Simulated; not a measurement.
# What PBE and PBE0 cost for BiBr3

BiBr3 has 4 atoms, and is taken here as neutral and with spin multiplicity 3, which need not be its ground state. A run at the PBE0-D4/def2-TZVP level (194 basis functions) needed 13 s, on 4 threads of an Arm Neoverse V2. Every run below took under a minute.

Neighbour distances: Bi–Br 2.63 Å. Single points, run with an electronic-structure code. Settings: def2-TZVP (194 functions); unrestricted; no search from other starts; core potential. Each one ran with 4 threads of an Arm Neoverse V2.
- PBE-D4 (started from an earlier run): 10 s; energy −7936.00512 hartree
- r²SCAN-D4 (started from an earlier run): 13 s; energy −7937.17878 hartree
- PBE0-D4: 13 s; energy −7936.23011 hartree

No ratio to PBE-D4 is drawn for r²SCAN-D4 or PBE0-D4, because of different settings or a start from an earlier run.

The PBE0-D4 run was launched with `dft run in.yaml --threads 4 --pin off --events-out ev --progress --plain --max-ram 3916MiB`.

Each time is the wall time of a single run on a shared host, where other jobs can slow it. The program was a development build of December 2026, and later builds may differ in speed. Results belong to these settings; their convergence is not shown here.
